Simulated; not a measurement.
# The cost of calculations on C4H9ClSi2

C4H9ClSi2 (SMILES C=CC([SiH3])=C([SiH3])Cl) has 16 atoms, and is taken here as neutral and with spin multiplicity 1. A run at the r²SCAN-D4/def2-SVP level (155 basis functions) finished in 3.3 s, on 4 threads of an Arm Neoverse V1. Every run below took under ten seconds.

Neighbour distances include: C–Cl 1.74 Å, Si–C 1.89 to 1.90 Å, C–C 1.33 to 1.45 Å, Si–H 1.46 to 1.47 Å. Single points, computed with an electronic-structure code. Hardware for each run: 4 threads of an Arm Neoverse V1.
- r²SCAN-D4 (def2-SVP, 155 functions; no search from other starts): 3.3 s; energy −1196.34766 hartree
- HF (STO-3G, 56 functions): 0.28 s; energy −1180.58657 hartree

No ratio is drawn from the two times, since the runs differ in settings.

The r²SCAN-D4/def2-SVP run was launched with `dft run input.yaml --threads 4 --pin off --max-ram 7830MiB --events-out events.jsonl --progress --plain --runs-dir runs`.

Times are wall-clock times, each measured once on a host shared with other jobs, which makes it rough. The program was a development build of December 2026, and later builds may differ in speed. Unless noted, its times include a search for a lower state from other starts. The results hold for the settings shown, and need not be converged.
